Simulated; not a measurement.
# C2H6O2Si: results and run times by method

C2H6O2Si (SMILES C[SiH2]C(=O)O) has 11 atoms, and is taken here as neutral and with spin multiplicity 1. A run at the CCSD(T)/def2-TZVPP level (250 basis functions) finished in 2.5 min, on 4 threads of an Arm Neoverse V1.

Neighbour distances include: Si–C 1.86 to 1.93 Å, C–O 1.20 to 1.35 Å, Si–H 1.49 Å, O–H 0.97 Å. Single points, run with an electronic-structure code. Each run used 4 threads of an Arm Neoverse V1.

| Method | Basis | Energy (hartree) | Correlation energy (hartree) | HOMO–LUMO gap (eV) | Dipole (D) | Wall time | Notes |
| --- | --- | --- | --- | --- | --- | --- | --- |
| LDA | def2-TZVPP (250 functions) | −516.91342 | – | 4.55 | – | 1.2 s |  |
| BLYP-D4 | def2-TZVPP (250 functions) | −519.84543 | – | 4.64 | – | 1.9 s |  |
| B97M-V | def2-TZVPP (250 functions) | −519.77179 | – | 5.24 | – | 8.5 s |  |
| r²SCAN-D4 | def2-TZVPP (250 functions) | −519.74623 | – | 5.09 | 0.87 | 4.4 s | also forces |
| HSE06-D4 | def2-TZVPP (250 functions) | −519.49958 | – | 6.40 | – | 2.8 s |  |
| PBE0-D4 | def2-TZVPP (250 functions) | −519.51798 | – | 7.19 | – | 2.6 s |  |
| r²SCAN0-D4 | def2-TZVPP (250 functions) | −519.70825 | – | 7.52 | – | 4.3 s |  |
| PBE-QIDH | def2-TZVPP (250 functions) | −519.39223 | – | – | – | 5.5 s | 9 frozen orbitals |
| MP2 | def2-QZVPP (478 functions) | −519.02997 | −0.99261 | – | – | 22 s | 9 frozen orbitals |
| RPA@PBE | def2-TZVPP (250 functions) | −519.44985 | −1.49818 | – | – | 5.0 s | 9 frozen orbitals |
| CCSD(T) | def2-TZVPP (250 functions) | −519.01447 | −0.99659 | – | – | 2.5 min | 9 frozen orbitals |

On like hardware and at like settings, PBE-QIDH/def2-TZVPP took about 4.6 times as long as LDA/def2-TZVPP, RPA@PBE/def2-TZVPP about 4.1 times and CCSD(T)/def2-TZVPP about 130 times. No ratio to LDA/def2-TZVPP is drawn for r²SCAN-D4/def2-TZVPP or MP2/def2-QZVPP, since the runs differ in settings.

Times are wall-clock times, each measured once on a shared host, where other jobs can slow it. The times of the program are those of a development build of December 2026. Unless noted, its times include a search for a lower state from other starts. Results belong to these settings; their convergence is not shown here.
